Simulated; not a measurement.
CuInSeS: results and run times by method

The system is a crystal of composition CuInSeS. A run at the HSE06 level (8 atoms, 4×4×4 k mesh) needed 6.0 min, on 4 threads of an Arm Neoverse V1.

Cell: 8 atoms, space group I2_12_12_1, edges of 6.969 Å, angles of 132.1°, 132.1° and 70.1°, 22.83 Å³ per atom. Single points with forces, stress and bands on a path, run with an electronic-structure code. Settings: no spin polarisation. Each one ran with 4 threads of an Arm Neoverse V1.

Method  Basis        k mesh  Gap (eV)  Pressure (GPa)  Largest force (eV/Å)  Wall time  Notes
PBE     PAW, 420 eV  6×6×6   0.04      2.1             0.177                 33 s
r²SCAN  PAW, 500 eV  6×6×6   0.20      0.0             0.002                 42 s       also fields on a grid
HSE06   PAW, 420 eV  4×4×4   0.98      0.5             0.403                 6.0 min

No ratio to PBE is drawn for r²SCAN or HSE06, since the runs differ in settings.

Starting cell: 8 atoms, space group I2_12_12_1, edges of 7.046 Å, angles of 132.2°, 132.1° and 70°, 23.57 Å³ per atom. Relaxation of cell and atoms, computed with an electronic-structure code. Settings: plane waves to 500 eV with PAW; a 6×6×6 k mesh; no spin polarisation. r²SCAN took 2.7 min on 4 threads of an Arm Neoverse V1. Result: relaxed volume 22.83 Å³/atom, gap 0.20 eV.

The HSE06 run was launched with:
    dft run input.yaml --threads 4 --pin off --max-ram 5529MiB --backend cpu --events-out ev --progress --plain --runs-dir out

Each time is the wall time of a single run on a shared host, where other jobs can slow it. The program was a development build of December 2026, and later builds may differ in speed. Gaps are read on the k mesh, which can miss the band edges. The results hold for the settings shown, and need not be converged.
